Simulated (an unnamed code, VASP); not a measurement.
# InGaN2: results and run times by method

The system is a crystal of composition InGaN2. A run at the G₀W₀@PBE level (4 atoms, 4×4×3 k mesh) took 2.4 min in the unnamed code, on 4 threads of an Intel Xeon 6975P-C (Granite Rapids).

Cell: 4 atoms, space group P3m1, edges of 3.399, 3.399 and 5.552 Å, angles of 90°, 90° and 120°, 13.89 Å³ per atom. Single points, run with the unnamed code. Settings: no spin polarisation.

| Method | Basis | k mesh | Gap (eV) | Pressure (GPa) | Largest force (eV/Å) | Wall time | Hardware | Notes |
| --- | --- | --- | --- | --- | --- | --- | --- | --- |
| PBE | PAW, 420 eV | 6×6×4 | 0.23 | 0.0 | 0.058 | 1.3 s | 1 thread, Intel Xeon 6975P-C (Granite Rapids) | also forces and stress |
| r²SCAN | PAW, 500 eV | 6×6×4 | 0.54 | −4.9 | 0.055 | 6.5 s | 1 thread, AMD EPYC 7R43 (Zen 3) | also forces and stress |
| HSE06 | PAW, 420 eV | 6×6×4 | 1.26 | −5.7 | 0.182 | 91 s | 1 × NVIDIA H100 + 2 threads, AMD EPYC 7R13 (Zen 3) | also forces, stress, bands on a path and fields on a grid |
| PBE0 | PAW, 420 eV | 6×6×4 | 1.90 | −5.9 | 0.182 | 39 s | 1 × NVIDIA H100 + 2 threads, AMD EPYC 7R13 (Zen 3) | also forces and stress |
| G₀W₀@PBE | PAW, 500 eV | 4×4×3 | 0.69 | – | – | 2.4 min | 4 threads, Intel Xeon 6975P-C (Granite Rapids) | 347 empty bands; screening to 300 eV; contour deformation |

No ratio to PBE is drawn for the higher levels, since the runs differ in hardware and settings. The gap is 1.03 eV wider with HSE06 than with PBE. The 0.69 eV of G₀W₀@PBE is a quasiparticle gap; its starting point has 0.22 eV.

The starting cell is the same as above. Relaxations of cell and atoms, run with the unnamed code. Settings: no spin polarisation.

| Method | Basis | k mesh | Relaxed volume (Å³/atom) | Gap (eV) | Wall time | Hardware |
| --- | --- | --- | --- | --- | --- | --- |
| PBE | PAW, 420 eV | 12×12×4 | 13.88 | 0.22 | 13 s | 2 threads, Arm Neoverse V2 |
| r²SCAN | PAW, 500 eV | 12×12×6 | 13.45 | 0.67 | 2.3 min | 1 thread, AMD EPYC 7R43 (Zen 3) |
| HSE06 | PAW, 420 eV | 6×6×4 | 13.39 | 1.46 | 2.9 min | 1 × NVIDIA H100 + 2 threads, AMD EPYC 7R13 (Zen 3) |

No ratio to PBE is drawn for r²SCAN or HSE06, since the runs differ in hardware and settings.

The cell is the same as at the start above. Single points, run with VASP 6.6.1. Settings: no spin polarisation.

| Method | Basis | k mesh | Gap (eV) | Pressure (GPa) | Largest force (eV/Å) | Notes |
| --- | --- | --- | --- | --- | --- | --- |
| PBE | PAW (Ga_d, In_d, N), 520 eV | 6×6×4 | 0.22 | 0.1 | 0.042 | also forces and stress |
| r²SCAN | PAW (Ga_d, In_d, N), 520 eV | 5×5×3 | 0.54 | −4.3 | 0.055 | also forces, stress and fields on a grid |
| HSE06 | PAW (Ga_d, In_d, N), 520 eV | 5×5×3 | 1.26 | −5.5 | 0.153 | also forces, stress and fields on a grid |
| G₀W₀@PBEsol | PAW (Ga_d_GW, In_d_GW, N_GW), 500 eV | 4×4×4 | 0.83 | – | – | 249 bands; screening to 150 eV; PRECFOCK = Fast |

The 0.83 eV of G₀W₀@PBEsol is a quasiparticle gap; its starting point has 0.18 eV.

The G₀W₀@PBE run was launched with `dft run input.yaml --threads 4 --pin off --max-ram 14336MiB --backend cpu --events-out ev --progress --plain --runs-dir out`.

Each time is the wall time of a single run on a shared host, where other jobs can slow it. Other jobs may have used the GPU too. The times of the unnamed code are those of a development build of December 2026. Gaps are read on the k mesh, which can miss the band edges. Results belong to these settings; their convergence is not shown here.
